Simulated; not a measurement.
# How long does PBE0 take for Li2Al4?

Li2Al4 has 6 atoms, and is taken here with a charge of +1 and with spin multiplicity 2. A run at the PBE0-D4/def2-TZVP level (176 basis functions) took 5.5 s, on 4 threads of an AMD EPYC 7B13 (Zen 3), building on an earlier run.

Neighbour distances: Al–Al 2.51 to 2.63 Å, Li–Al 2.71 to 3.02 Å. Single points, computed with an electronic-structure code. Settings: def2-TZVP (176 functions); unrestricted; no search from other starts; started from an earlier run. Hardware for each run: 4 threads of an AMD EPYC 7B13 (Zen 3).

| Method | Energy (hartree) | Wall time |
| --- | --- | --- |
| PBE-D4 | −984.01711 | 2.9 s |
| r²SCAN-D4 | −984.46245 | 20 s |
| PBE0-D4 | −984.09597 | 5.5 s |

No ratio to PBE-D4 is drawn for r²SCAN-D4 or PBE0-D4, because of a start from an earlier run.

The PBE0-D4 run was launched with `dft run in.yaml --threads 4 --pin off --events-out ev --progress --plain --max-ram 3916MiB`.

Each time is the wall time of a single run on a shared host, where other jobs can slow it. The program was a development build of December 2026, and later builds may differ in speed. Results belong to these settings; their convergence is not shown here.
